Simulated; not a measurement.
# What HF and r²SCAN cost for C2H5BSe

C2H5BSe (SMILES CC1B[Se]1) has 9 atoms, and is taken here as neutral and with spin multiplicity 1. A run at the r²SCAN-D4/def2-SVP level (99 basis functions) took 1.2 s, on 2 threads of an Intel Xeon Platinum 8488C (Sapphire Rapids).

Neighbour distances include: C–Se 2.04 Å, B–Se 1.85 Å, C–C 1.51 Å, B–C 1.53 Å. Single points, run with an electronic-structure code. Each run used 2 threads of an Intel Xeon Platinum 8488C (Sapphire Rapids).

| Method | Basis | Energy (hartree) | Wall time | Notes |
| --- | --- | --- | --- | --- |
| r²SCAN-D4 | def2-SVP (99 functions) | −2505.16982 | 1.2 s | no search from other starts |
| HF | STO-3G (38 functions) | −2475.63388 | 0.18 s |  |

No cost ratio is given, since the runs differ in settings.

The r²SCAN-D4/def2-SVP run was launched with `dft run input.yaml --threads 2 --pin off --max-ram 4350MiB --events-out events.jsonl --progress --plain --runs-dir runs`.

Times are wall-clock times, each measured once on a shared host, where other jobs can slow it. The times of the program are those of a development build of December 2026. Unless noted, its times include a search for a lower state from other starts. Results belong to these settings; their convergence is not shown here.
